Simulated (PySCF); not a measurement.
# C6H8N: results and run times by method

C6H8N (SMILES [NH3+]c1ccccc1) has 15 atoms, and is taken here with a charge of +1 and with spin multiplicity 1. An NMR calculation at the PBE0/pcSseg-1 level (159 basis functions) took 23 s in PySCF, on 1 thread of an Intel Xeon at 2.6 GHz. Every run below took under a minute.

Neighbour distances: C–N 1.49 Å, C–C 1.38 to 1.39 Å, N–H 1.03 Å, C–H 1.08 Å. NMR calculations with field gradients, run with PySCF 2.14.0 (with in-house routines). Settings: pcSseg-1 (159 functions); density fitting. Each one ran with 1 thread of an Intel Xeon at 2.6 GHz.

| Method | Mean C shielding (ppm) | Mean H shielding (ppm) | HOMO–LUMO gap (eV) | Wall time | Notes |
| --- | --- | --- | --- | --- | --- |
| LC-ωPBE | 51.0 | 24.12 | 11.61 | 32 s |  |
| PBE0 | 52.4 | 24.14 | 6.95 | 23 s | also fields on a grid |

No cost ratio is given, since the runs differ in settings.

Times are wall-clock times, each measured once on a shared host, where other jobs can slow it. The results hold for the settings shown, and need not be converged.
